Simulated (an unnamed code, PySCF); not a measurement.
The cost of calculations on C5H9N2P

C5H9N2P (SMILES CNP1(=N)C=CC=C1) has 17 atoms, and is taken here as neutral and with spin multiplicity 1.

Neighbour distances include: P–N 1.56 to 1.68 Å, C–P 1.82 to 1.83 Å, C–N 1.46 Å, C–C 1.34 to 1.46 Å. Single points, run with the unnamed code. Hardware for each run: 4 threads of an Arm Neoverse V1.

Method     Basis                     Energy (hartree)  Wall time  Notes
r²SCAN-D4  def2-SVP (161 functions)  −646.20624        2.8 s      no search from other starts
HF         STO-3G (53 functions)     −636.46969        0.26 s

No cost ratio is given, since the runs differ in settings.

Neighbour distances include: P–N 1.56 to 1.68 Å, C–P 1.82 to 1.83 Å, C–N 1.46 Å, C–C 1.34 to 1.46 Å. TDDFT calculation with polarisability and fields on a grid, computed with PySCF 2.14.0 (with in-house routines). Settings: def2-SVPD (236 functions); density fitting; PBE0 (6 singlets and 2 triplets). Result: lowest singlet excitation 3.04 eV, HOMO–LUMO gap 4.38 eV.

The r²SCAN-D4/def2-SVP run was launched with:
    dft run input.yaml --threads 4 --pin off --max-ram 7830MiB --events-out events.jsonl --progress --plain --runs-dir runs

Each time is the wall time of a single run on a shared host, where other jobs can slow it. The unnamed code was a development build of December 2026, and later builds may differ in speed. Unless noted, its times include a search for a lower state from other starts. The results hold for the settings shown, and need not be converged.
